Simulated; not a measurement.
# Al2HF at 12 levels of theory: results, times and hardware

Al2HF has 4 atoms, and is taken here with a charge of +1 and with spin multiplicity 2. A run at the CCSDT(Q)/cc-pVDZ level (55 basis functions) took 3.8 min, on 1 thread of an AMD EPYC.

Neighbour distances: Al–Al 2.67 Å, Al–F 1.66 Å, Al–H 1.80 Å. Single points, run with an electronic-structure code. Each run used 1 thread of an AMD EPYC.

| Method | Basis | Energy (hartree) | Correlation energy (hartree) | Wall time | Notes |
| --- | --- | --- | --- | --- | --- |
| PBE | cc-pVDZ (55 functions) | −584.64479 | – | 12 s | unrestricted |
| r²SCAN | cc-pVDZ (55 functions) | −584.91368 | – | 15 s | unrestricted |
| HF | cc-pVDZ (55 functions) | −583.60420 | – | 23 s | unrestricted |
| B3LYP | cc-pVDZ (55 functions) | −585.05297 | – | 13 s | unrestricted |
| PBE0 | cc-pVDZ (55 functions) | −584.68696 | – | 8.5 s | unrestricted |
| ωB97M-V | cc-pVDZ (55 functions) | −584.95990 | – | 21 s | unrestricted |
| B2PLYP | cc-pVDZ (55 functions) | −584.70476 | – | 16 s | 11 frozen orbitals; unrestricted |
| MP2 | cc-pVDZ (55 functions) | −583.87696 | −0.27875 | 17 s | 11 frozen orbitals; restricted open-shell |
| RPA@PBE | cc-pVDZ (55 functions) | −584.04644 | −0.47642 | 23 s | 11 frozen orbitals; unrestricted |
| SC-NEVPT2(3,3) | 6-31G (37 functions) | −583.69146 | – | 3.3 s | frozen core; restricted open-shell; no search from other starts; also forces |
| CCSD(T) | cc-pVDZ (55 functions) | −583.90909 | −0.30489 | 35 s | 11 frozen orbitals; unrestricted |
| CCSDT(Q) | cc-pVDZ (55 functions) | −583.91097 | −0.30677 | 3.8 min | 11 frozen orbitals; unrestricted |

No ratio to PBE/cc-pVDZ is drawn for the higher levels, because of different settings or searches for a lower state. ⟨S²⟩ of the unrestricted determinant reaches 0.93, against 0.75 for a pure spin state. CCSDT(Q)/cc-pVDZ lies 1.88 millihartree below CCSD(T)/cc-pVDZ. The T1 diagnostic reaches 0.064, so coupled cluster is less dependable here than usual. A busy host probably lengthened the run of HF/cc-pVDZ.

The CCSDT(Q)/cc-pVDZ run was launched with `dft run in.yaml --threads 1 --pin off --events-out ev --progress --plain --max-ram 2393MiB`.

Each time is the wall time of a single run on a host shared with other jobs, which makes it rough. The times of the program are those of a development build of December 2026. Unless noted, its times include a search for a lower state from other starts. The results hold for the settings shown, and need not be converged.
